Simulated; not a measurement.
# What HF and r²SCAN cost for InBSiF

InBSiF (SMILES B#[Si][In][F]) has 4 atoms, and is taken here as neutral and with spin multiplicity 2. A run at the r²SCAN-D4/def2-SVP level (72 basis functions) finished in 3.3 s, on 1 thread of an Intel Xeon 6975P-C (Granite Rapids). Every run below took under a minute.

Neighbour distances: In–Si 2.88 Å, In–F 2.12 Å, B–Si 1.83 Å. Single points, computed with an electronic-structure code. Settings: unrestricted. Hardware for each run: 1 thread of an Intel Xeon 6975P-C (Granite Rapids).
- r²SCAN-D4 (def2-SVP, 72 functions; no search from other starts; core potential): 3.3 s; energy −603.96138 hartree
- HF (STO-3G, 46 functions): 9.9 s; energy −6090.59939 hartree

No ratio is drawn from the two times, since the runs differ in settings. ⟨S²⟩ of the unrestricted determinant reaches 1.82, against 0.75 for a pure spin state.

The r²SCAN-D4/def2-SVP run was launched with `dft run input.yaml --threads 1 --pin off --max-ram 2610MiB --events-out events.jsonl --progress --plain --runs-dir runs`.

Each time is the wall time of a single run on a host shared with other jobs, which makes it rough. The program was a development build of December 2026, and later builds may differ in speed. Unless noted, its times include a search for a lower state from other starts. Results belong to these settings; their convergence is not shown here.
